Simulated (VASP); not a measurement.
What PBE and r²SCAN cost for SrCu15O8

The system is a supercell of composition SrCu15O8 with a charge of +1 per cell. A run at the r²SCAN level (24 atoms, 3×3×3 k mesh) took 5.5 min in VASP, on one NVIDIA H100 GPU and 1 MPI rank on an AMD EPYC 7R13 (Zen 3). Every run below took under ten minutes.

Cell: 24 atoms, edges of 7.379 Å, angles of 109.5°, 12.88 Å³ per atom. Single points with forces and stress, computed with VASP 6.6.1. Settings: plane waves to 520 eV with PAW (Cu, O, Sr_sv); a 3×3×3 k mesh; no spin polarisation.

Method  Largest force (eV/Å)  Wall time  Hardware                                             Notes
PBE     0.048                 7.3 min    1 MPI rank, AMD EPYC 9R14 (Zen 4)
r²SCAN  0.238                 5.5 min    1 × NVIDIA H100 + 1 MPI rank, AMD EPYC 7R13 (Zen 3)  also field gradients

No cost ratio is given, since the runs differ in hardware and settings. The time of r²SCAN includes a first step with PBE, which took 55 s.

Each step of the r²SCAN run was launched with:
    mpirun -np 1 vasp_std > vasp.out

Times are wall-clock times, each measured once on a host shared with other jobs, which makes it rough. Other jobs may have used the GPU too. The results hold for the settings shown, and need not be converged.
